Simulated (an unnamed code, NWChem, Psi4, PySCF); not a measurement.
# CH3Cl3Si: results and run times by method

CH3Cl3Si has 8 atoms, and is taken here as neutral and with spin multiplicity 1. A run at the CCSD(T)/def2-TZVPP level (241 basis functions) took 5.0 s in the unnamed code, on one NVIDIA H100 GPU and 2 threads of an AMD EPYC 7R13 (Zen 3).

Neighbour distances: Si–Cl 2.04 Å, Si–C 1.84 Å, C–H 1.09 Å. Single points, computed with the unnamed code.

| Method | Basis | Energy (hartree) | Correlation energy (hartree) | HOMO–LUMO gap (eV) | Wall time | Hardware | Notes |
| --- | --- | --- | --- | --- | --- | --- | --- |
| LDA | def2-TZVPP (241 functions) | −1704.26055 | – | – | 2.6 s | 2 threads, AMD EPYC 7R13 (Zen 3) |  |
| PBE-D4 | def2-TZVPP (241 functions) | −1709.49141 | – | – | 3.9 s | 2 threads, AMD EPYC 7R13 (Zen 3) |  |
| B97M-V | def2-TZVPP (241 functions) | −1709.82792 | – | – | 14 s | 2 threads, AMD EPYC 7R13 (Zen 3) |  |
| r²SCAN-D4 | def2-TZVPP (241 functions) | −1710.11806 | – | – | 7.0 s | 2 threads, AMD EPYC 7R13 (Zen 3) |  |
| B3LYP-D4 | def2-TZVPP (241 functions) | −1710.33091 | – | – | 6.0 s | 2 threads, AMD EPYC 7R13 (Zen 3) |  |
| PBE0-D4 | def2-TZVPP (241 functions) | −1709.63914 | – | 9.43 | 7.0 s | 2 threads, AMD EPYC 7R13 (Zen 3) |  |
| ωB97M-V | def2-TZVPP (241 functions) | −1710.14924 | – | – | 14 s | 2 threads, AMD EPYC 7R13 (Zen 3) |  |
| PBE-QIDH | def2-TZVPP (241 functions) | −1709.29489 | – | – | 11 s | 2 threads, AMD EPYC 7R13 (Zen 3) | 21 frozen orbitals |
| MP2 | def2-QZVPP (427 functions) | −1708.28362 | −0.93939 | – | 6.0 s | 1 × NVIDIA H100 + 2 threads, AMD EPYC 7R13 (Zen 3) | 21 frozen orbitals |
| RPA@PBE | def2-TZVPP (241 functions) | −1708.65460 | −1.41870 | – | 9.0 s | 2 threads, AMD EPYC 7R13 (Zen 3) | 21 frozen orbitals |
| CCSD(T) | def2-TZVPP (241 functions) | −1708.25444 | −0.95924 | – | 5.0 s | 1 × NVIDIA H100 + 2 threads, AMD EPYC 7R13 (Zen 3) | 21 frozen orbitals |

At the same numerical settings on the same kind of machine, r²SCAN-D4/def2-TZVPP took about 1.8 times as long as PBE-D4/def2-TZVPP, ωB97M-V/def2-TZVPP about 3.6 times and PBE-QIDH/def2-TZVPP about 2.7 times. No ratio to PBE-D4/def2-TZVPP is drawn for MP2/def2-QZVPP, RPA@PBE/def2-TZVPP or CCSD(T)/def2-TZVPP, because of different hardware or settings or possibly different loads on the hosts.

Neighbour distances: Si–Cl 2.04 Å, Si–C 1.84 Å, C–H 1.09 Å. Single points, computed with Psi4 1.11.

| Method | Basis | Energy (hartree) | Correlation energy (hartree) | HOMO–LUMO gap (eV) | Dipole (D) | Hardware | Notes |
| --- | --- | --- | --- | --- | --- | --- | --- |
| PBE | cc-pVDZ (101 functions) | −1709.40613 | – | 7.05 | 2.11 | 1 thread, Intel Xeon 6975P-C (Granite Rapids) |  |
| M06-L | cc-pVDZ (101 functions) | −1710.17370 | – | 7.83 | 2.26 | 1 thread, Intel Xeon 6975P-C (Granite Rapids) |  |
| PBE0-D4 | def2-TZVP (197 functions) | −1709.63789 | – | 9.43 | 1.96 | 1 thread, AMD EPYC 7R43 (Zen 3) | density fitting |
| DSD-PBEP86 | cc-pVDZ (101 functions) | −1708.78136 | – | – | – | 1 thread, Intel Xeon 6975P-C (Granite Rapids) | 21 frozen orbitals; density fitting for correlation |
| MP3 | cc-pVDZ (101 functions) | −1707.92042 | −0.68780 | – | – | 1 thread, Intel Xeon 6975P-C (Granite Rapids) | 21 frozen orbitals |
| CCSD(T) | cc-pVDZ (101 functions) | −1707.93922 | −0.70660 | – | – | 1 thread, Intel Xeon Platinum 8259CL (Cascade Lake) | 21 frozen orbitals |

No ratio to PBE/cc-pVDZ is drawn for the higher levels, since the runs differ in hardware or settings.

Another geometry was used too. Neighbour distances: Si–Cl 2.05 Å, Si–C 1.85 Å, C–H 1.10 Å. NMR calculations, run with PySCF 2.14.0 (with in-house routines). Settings: pcSseg-2 (250 functions); density fitting. Each one ran with 1 thread of an Arm Neoverse V1.

| Method | Mean C shielding (ppm) | Mean H shielding (ppm) | HOMO–LUMO gap (eV) |
| --- | --- | --- | --- |
| PBE | 166.7 | 30.30 | 6.77 |
| B3LYP | 167.5 | 30.53 | 8.61 |

Neighbour distances: Si–Cl 2.04 Å, Si–C 1.84 Å, C–H 1.09 Å. Single points, run with NWChem 7.3.0. Settings: cc-pVDZ (101 functions).

| Method | Energy (hartree) | Correlation energy (hartree) | HOMO–LUMO gap (eV) | Dipole (D) | Hardware | Notes |
| --- | --- | --- | --- | --- | --- | --- |
| revPBE | −1709.84719 | – | 7.12 | 2.10 | 1 thread, Intel Xeon 6975P-C (Granite Rapids) | also forces |
| r²SCAN | −1710.04615 | – | 7.83 | 2.20 | 1 thread, Intel Xeon 6975P-C (Granite Rapids) | also forces |
| HF | −1707.23263 | – | 16.90 | 2.30 | 1 thread, AMD EPYC 9R14 (Zen 4) | also forces |
| PBE0 | −1709.56388 | – | – | 2.20 | 1 thread, Intel Xeon 6975P-C (Granite Rapids) | also forces |
| B2PLYP | −1709.56832 | – | – | – | 1 thread, AMD EPYC 9R14 (Zen 4) | 21 frozen orbitals |
| MP2 | −1707.86972 | −0.63710 | – | – | 1 thread, AMD EPYC 9R14 (Zen 4) | 21 frozen orbitals; also forces |

The CCSD(T)/def2-TZVPP run was launched with `dft run in.yaml --threads 2 --pin off --events-out ev --progress --plain --max-ram 32768MiB --backend cuda --devices 0, --max-vram 18GiB`.

Times are wall-clock times, each measured once on a shared host, where other jobs can slow it. Other jobs may have used the GPU too. The unnamed code was a development build of December 2026, and later builds may differ in speed. Unless noted, its times include a search for a lower state from other starts. Results belong to these settings; their convergence is not shown here.
